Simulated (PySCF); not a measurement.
How long does PBE0 take for C5H10O2S?

C5H10O2S (SMILES CC1CCS(=O)(=O)C1) has 18 atoms, and is taken here as neutral and with spin multiplicity 1. A TDDFT calculation at the PBE0/def2-SVPD level (253 basis functions) finished in 55 s in PySCF, on 1 thread of an Arm Neoverse V1.

Neighbour distances: S–O 1.44 Å, C–S 1.83 Å, C–C 1.51 to 1.54 Å, C–H 1.08 to 1.10 Å. TDDFT calculations with polarisability, run with PySCF 2.14.0 (with in-house routines). Settings: def2-SVPD (253 functions); density fitting. Hardware for each run: 1 thread of an Arm Neoverse V1.

Method   Lowest singlet excitation (eV)  HOMO–LUMO gap (eV)  Wall time  Notes
HCTH407  6.19                            6.16                58 s       1 singlet
PBE0     7.29                            8.33                55 s       6 singlets and 2 triplets

No ratio is drawn from the two times, since the runs differ in settings.

Each time is the wall time of a single run on a shared host, where other jobs can slow it. The results hold for the settings shown, and need not be converged.
